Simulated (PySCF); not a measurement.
# What ωB97X and B3LYP cost for C8H4F3N

C8H4F3N has 16 atoms, and is taken here with a charge of −1 and with spin multiplicity 2. A run at the B3LYP-D3(BJ)/ma-def2-SVP level (236 basis functions) finished in 62 s in PySCF, on 1 thread of an Arm Neoverse V1. Every run below took under five minutes.

Neighbour distances: C–F 1.33 to 1.34 Å, C–N 1.16 Å, C–C 1.39 to 1.51 Å, C–H 1.09 Å. Single points, computed with PySCF 2.14.0 (with in-house routines). Settings: ma-def2-SVP (236 functions); unrestricted; density fitting. Each run used 1 thread of an Arm Neoverse V1.
- B3LYP-D3(BJ): 62 s; energy −661.11632 hartree
- ωB97X-D3(BJ): 81 s; energy −661.25798 hartree

The highest filled level lies above zero in at least one run, where the extra charge is then held only by the finite basis.

Each time is the wall time of a single run on a host shared with other jobs, which makes it rough. The results hold for the settings shown, and need not be converged.
